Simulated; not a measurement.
# Timings for CH5BGe: r²SCAN, CCSD(T) and more

CH5BGe (SMILES C[B][GeH2+]) has 8 atoms, and is taken here with a charge of +1 and with spin multiplicity 2. A run at the CCSD(T)/def2-SVP level (85 basis functions) took 7.5 s, on 2 threads of an Intel Xeon 6975P-C (Granite Rapids). Every run below took under ten seconds.

Neighbour distances: B–Ge 1.96 Å, B–C 1.49 Å, Ge–H 1.52 Å, C–H 1.11 Å. Single points, computed with an electronic-structure code. Settings: unrestricted. Hardware for each run: 2 threads of an Intel Xeon 6975P-C (Granite Rapids).

| Method | Basis | Energy (hartree) | Correlation energy (hartree) | Wall time | Notes |
| --- | --- | --- | --- | --- | --- |
| PBE0 | def2-TZVPD (173 functions) | −2142.28459 | – | 4.2 s | also forces |
| MP2 | def2-TZVPP (180 functions) | −2141.01737 | −0.47989 | 5.1 s | 11 frozen orbitals |
| CCSD(T) | def2-SVP (85 functions) | −2140.66462 | −0.46366 | 7.5 s | 11 frozen orbitals |

No ratio to PBE0/def2-TZVPD is drawn for MP2/def2-TZVPP or CCSD(T)/def2-SVP, since the runs differ in settings.

Another geometry was used too. Neighbour distances: B–Ge 1.90 Å, B–C 1.49 Å, Ge–H 1.50 Å, C–H 1.10 Å. Single point, run with an electronic-structure code. Settings: def2-SVP (85 functions); unrestricted; no search from other starts. r²SCAN-D4 took 1.1 s on 2 threads of an Intel Xeon 6975P-C (Granite Rapids). Result: energy −2142.25066 hartree.

The CCSD(T)/def2-SVP run was launched with `dft run input.yaml --threads 2 --pin off --max-ram 4350MiB --events-out events.jsonl --progress --plain --runs-dir runs`.

Times are wall-clock times, each measured once on a shared host, where other jobs can slow it. The times of the program are those of a development build of December 2026. Unless noted, its times include a search for a lower state from other starts. Results belong to these settings; their convergence is not shown here.
